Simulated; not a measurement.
# How long does r²SCAN take for GdPdSb?

The system is a crystal of composition GdPdSb. A relaxation of cell and atoms at the r²SCAN level (6 atoms, 9×9×4 k mesh) took 2.4 min, on 8 threads of an Arm Neoverse V2.

Starting cell: 6 atoms, space group P6_3mc, edges of 4.608, 4.608 and 7.550 Å, angles of 90°, 90° and 120°, 23.14 Å³ per atom. Relaxations of cell and atoms, run with an electronic-structure code. Further output: populations. Settings: a 9×9×4 k mesh; spin-polarised.
- PBE (plane waves to 420 eV with PAW; also fields on a grid): 15 s on 8 threads of an AMD EPYC 9R45 (Zen 5); relaxed volume 23.19 Å³/atom, no gap, net moment 14.00 μB
- PBEsol (plane waves to 420 eV with PAW; also fields on a grid): 86 s on 8 threads of an Intel Xeon Platinum 8259CL (Cascade Lake); relaxed volume 22.06 Å³/atom, no gap, net moment 14.00 μB
- r²SCAN (plane waves to 500 eV with PAW): 2.4 min on 8 threads of an Arm Neoverse V2; relaxed volume 22.90 Å³/atom, no gap, net moment 14.04 μB

No ratio to PBE is drawn for r²SCAN, since the runs differ in hardware and settings.

The r²SCAN run was launched with `dft run input.yaml --threads 8 --pin off --max-ram 14336MiB --backend cpu --events-out ev --progress --plain --runs-dir out`.

Each time is the wall time of a single run on a host shared with other jobs, which makes it rough. The program was a development build of December 2026, and later builds may differ in speed. Some runs may not have reached the lowest state. Results belong to these settings; their convergence is not shown here.
